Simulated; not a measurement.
# What r²SCAN and PBE0 cost for AlNH4S

AlNH4S (SMILES [NH2][AlH][SH]) has 7 atoms, and is taken here as neutral and with spin multiplicity 3, which need not be its ground state. A run at the PBE0/def2-TZVPD level (162 basis functions) finished in 12 s, on 2 threads of an Arm Neoverse V2. Every run below took under a minute.

Neighbour distances include: Al–S 2.20 Å, Al–N 1.77 Å, S–H 1.34 Å, Al–H 1.57 Å. Single point, computed with an electronic-structure code. Settings: def2-TZVPD (162 functions); unrestricted. PBE0 took 12 s on 2 threads of an Arm Neoverse V2. Result: energy −697.39230 hartree.

Another geometry was used too. Neighbour distances include: Al–S 2.19 Å, Al–N 1.77 Å, S–H 1.33 Å, Al–H 1.53 Å. Single point, run with an electronic-structure code. Settings: def2-SVP (70 functions); unrestricted; no search from other starts. r²SCAN-D4 took 1.6 s on 2 threads of an Arm Neoverse V2. Result: energy −697.34000 hartree.

The PBE0/def2-TZVPD run was launched with `dft run input.yaml --threads 2 --pin off --max-ram 4350MiB --events-out events.jsonl --progress --plain --runs-dir runs`.

Each time is the wall time of a single run on a shared host, where other jobs can slow it. The program was a development build of December 2026, and later builds may differ in speed. Unless noted, its times include a search for a lower state from other starts. The results hold for the settings shown, and need not be converged.
